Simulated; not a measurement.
# The cost of calculations on BSiH2Cl

BSiH2Cl has 5 atoms, and is taken here as neutral and with spin multiplicity 1. A run at the r²SCAN-D4/def2-SVP level (60 basis functions) needed 3.9 s, on 1 thread of an Arm Neoverse N1.

Neighbour distances: B–Si 1.81 Å, Si–H 1.48 Å, B–H 1.15 Å. No bond of normal length joins BSiH2 and Cl, which come within 1.89 Å. Single points, computed with an electronic-structure code. Hardware for each run: 1 thread of an Arm Neoverse N1.

| Method | Basis | Energy (hartree) | Wall time | Notes |
| --- | --- | --- | --- | --- |
| r²SCAN-D4 | def2-SVP (60 functions) | −775.18549 | 3.9 s | no search from other starts |
| HF | STO-3G (25 functions) | −765.40664 | 0.42 s |  |

No ratio is drawn from the two times, since the runs differ in settings.

The r²SCAN-D4/def2-SVP run was launched with `dft run input.yaml --threads 1 --pin off --max-ram 2610MiB --events-out events.jsonl --progress --plain --runs-dir runs`.

Each time is the wall time of a single run on a shared host, where other jobs can slow it. The times of the program are those of a development build of December 2026. Unless noted, its times include a search for a lower state from other starts. The results hold for the settings shown, and need not be converged.
